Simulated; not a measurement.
# The cost of calculations on C2H7NSn

C2H7NSn (SMILES CN[CH2][SnH]) has 11 atoms, and is taken here as neutral and with spin multiplicity 1. A run at the r²SCAN-D4/def2-SVP level (103 basis functions) needed 2.0 s, on 2 threads of an Arm Neoverse V1. Every run below took under ten seconds.

Neighbour distances include: Sn–C 2.32 Å, C–N 1.44 to 1.45 Å, Sn–H 1.82 Å, N–H 1.02 Å. Single points, computed with an electronic-structure code. Hardware for each run: 2 threads of an Arm Neoverse V1.

| Method | Basis | Energy (hartree) | HOMO–LUMO gap (eV) | Wall time | Notes |
| --- | --- | --- | --- | --- | --- |
| r²SCAN-D4 | def2-SVP (103 functions) | −349.30965 | 1.05 | 2.0 s | no search from other starts; core potential |
| HF | STO-3G (49 functions) | −6095.84305 | – | 0.40 s |  |

No cost ratio is given, since the runs differ in settings.

The r²SCAN-D4/def2-SVP run was launched with `dft run input.yaml --threads 2 --pin off --max-ram 5220MiB --events-out events.jsonl --progress --plain --runs-dir runs`.

Each time is the wall time of a single run on a host shared with other jobs, which makes it rough. The program was a development build of December 2026, and later builds may differ in speed. Unless noted, its times include a search for a lower state from other starts. Results belong to these settings; their convergence is not shown here.
